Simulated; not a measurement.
# What HF and r²SCAN cost for BSiH3F2

BSiH3F2 (SMILES F[BH2-][SiH+]F) has 7 atoms, and is taken here as neutral and with spin multiplicity 1. A run at the r²SCAN-D4/def2-SVP level (75 basis functions) took 2.6 s, on 1 thread of an Intel Xeon at 2.5 GHz (Skylake/Cascade Lake).

Neighbour distances include: Si–F 1.62 Å, B–Si 1.97 Å, B–F 1.41 Å, Si–H 1.47 Å. Single points, computed with an electronic-structure code. Each run used 1 thread of an Intel Xeon at 2.5 GHz (Skylake/Cascade Lake).

| Method | Basis | Energy (hartree) | HOMO–LUMO gap (eV) | Wall time | Notes |
| --- | --- | --- | --- | --- | --- |
| r²SCAN-D4 | def2-SVP (75 functions) | −515.45334 | 3.08 | 2.6 s | no search from other starts |
| HF | STO-3G (27 functions) | −507.77306 | – | 0.37 s |  |

No cost ratio is given, since the runs differ in settings.

The r²SCAN-D4/def2-SVP run was launched with `dft run input.yaml --threads 1 --pin off --max-ram 2610MiB --events-out events.jsonl --progress --plain --runs-dir runs`.

Times are wall-clock times, each measured once on a host shared with other jobs, which makes it rough. The times of the program are those of a development build of December 2026. Unless noted, its times include a search for a lower state from other starts. Results belong to these settings; their convergence is not shown here.
